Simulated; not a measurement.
# How long does CCSD(T) take for CH3MgOSi?

CH3MgOSi has 7 atoms, and is taken here with a charge of +1 and with spin multiplicity 1. A run at the CCSD(T)/def2-TZVPP level (178 basis functions) needed 62 s, on 2 threads of an Arm Neoverse V1. Every run below took under five minutes.

Neighbour distances include: Mg–Si 2.41 Å, Si–O 1.60 Å, Si–C 1.84 Å, Mg–O 1.88 Å. Single points, run with an electronic-structure code. Settings: def2-TZVPP (178 functions). Hardware for each run: 2 threads of an Arm Neoverse V1.

| Method | Energy (hartree) | Correlation energy (hartree) | HOMO–LUMO gap (eV) | Wall time | Notes |
| --- | --- | --- | --- | --- | --- |
| PBE-D4 | −604.14480 | – | – | 2.7 s |  |
| r²SCAN-D4 | −604.43229 | – | – | 5.5 s |  |
| B3LYP-D4 | −604.59187 | – | – | 2.9 s |  |
| PBE0-D4 | −604.18877 | – | 3.02 | 3.0 s |  |
| ωB97M-V | −604.47308 | – | – | 11 s |  |
| CCSD(T) | −603.62197 | −0.74885 | – | 62 s | 8 frozen orbitals |

With matching settings and hardware, r²SCAN-D4 took about 2.1 times as long as PBE-D4, ωB97M-V about 4.0 times and CCSD(T) about 23 times.

The CCSD(T) run was launched with `dft run in.yaml --threads 2 --pin off --events-out ev --progress --plain --max-ram 4352MiB`.

Each time is the wall time of a single run on a shared host, where other jobs can slow it. The program was a development build of December 2026, and later builds may differ in speed. Unless noted, its times include a search for a lower state from other starts. Results belong to these settings; their convergence is not shown here.
